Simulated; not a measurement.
# C5H11AlS at 2 levels of theory: results, times and hardware

C5H11AlS (SMILES C[S][AlH][CH]1CCC1) has 18 atoms, and is taken here as neutral and with spin multiplicity 1. A run at the r²SCAN-D4/def2-SVP level (161 basis functions) finished in 2.2 s, on 4 threads of an Arm Neoverse V2. Every run below took under ten seconds.

Neighbour distances include: Al–S 2.21 Å, C–S 1.83 Å, Al–C 2.00 Å, C–C 1.53 to 1.55 Å. Single points, run with an electronic-structure code. Hardware for each run: 4 threads of an Arm Neoverse V2.
- r²SCAN-D4 (def2-SVP, 161 functions; no search from other starts): 2.2 s; energy −837.24637 hartree
- HF (STO-3G, 54 functions): 0.18 s; energy −825.65882 hartree

No ratio is drawn from the two times, since the runs differ in settings.

The r²SCAN-D4/def2-SVP run was launched with `dft run input.yaml --threads 4 --pin off --max-ram 7830MiB --events-out events.jsonl --progress --plain --runs-dir runs`.

Each time is the wall time of a single run on a shared host, where other jobs can slow it. The times of the program are those of a development build of December 2026. Unless noted, its times include a search for a lower state from other starts. The results hold for the settings shown, and need not be converged.
